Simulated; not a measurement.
The cost of calculations on CH2Cu

CH2Cu has 4 atoms, and is taken here with a charge of +1 and with spin multiplicity 5, which need not be its ground state. A run at the CCSDT(Q)/def2-SVP level (55 basis functions) took 37 s, on one NVIDIA H100 GPU and 2 threads of an AMD EPYC 7R13 (Zen 3). Every run below took under a minute.

Neighbour distances: Cu–C 1.89 Å, C–H 1.09 Å. Single points, run with an electronic-structure code. Settings: def2-SVP (55 functions); unrestricted.

Method    Energy (hartree)  Correlation energy (hartree)  Wall time  Hardware                                            Notes
PBE       −1678.62943       –                             23 s       1 thread, AMD EPYC 7R13 (Zen 3)
r²SCAN    −1678.91516       –                             51 s       1 thread, AMD EPYC 7R13 (Zen 3)
HF        −1677.25640       –                             3.5 s      1 thread, AMD EPYC 7R13 (Zen 3)
B3LYP     −1678.99199       –                             10 s       1 thread, AMD EPYC 7R13 (Zen 3)
PBE0      −1678.65873       –                             9.5 s      1 thread, AMD EPYC 7R13 (Zen 3)
ωB97M-V   −1678.82683       –                             44 s       1 thread, AMD EPYC 7R13 (Zen 3)
B2PLYP    −1678.56417       –                             20 s       1 thread, AMD EPYC 7R13 (Zen 3)                     10 frozen orbitals
CCSD(T)   −1677.56492       −0.30851                      24 s       1 thread, AMD EPYC 7R13 (Zen 3)                     10 frozen orbitals
CCSDT(Q)  −1677.56459       −0.30818                      37 s       1 × NVIDIA H100 + 2 threads, AMD EPYC 7R13 (Zen 3)  10 frozen orbitals

No ratio to PBE is drawn for the higher levels, because of different hardware or searches for a lower state. CCSDT(Q) lies 0.33 millihartree above CCSD(T).

The CCSDT(Q) run was launched with:
    dft run in.yaml --threads 2 --pin off --events-out ev --progress --plain --max-ram 24576MiB --backend cuda --devices 0, --max-vram 18GiB

Each time is the wall time of a single run on a shared host, where other jobs can slow it. Other jobs may have used the GPU too. The times of the program are those of a development build of December 2026. Unless noted, its times include a search for a lower state from other starts. Results belong to these settings; their convergence is not shown here.
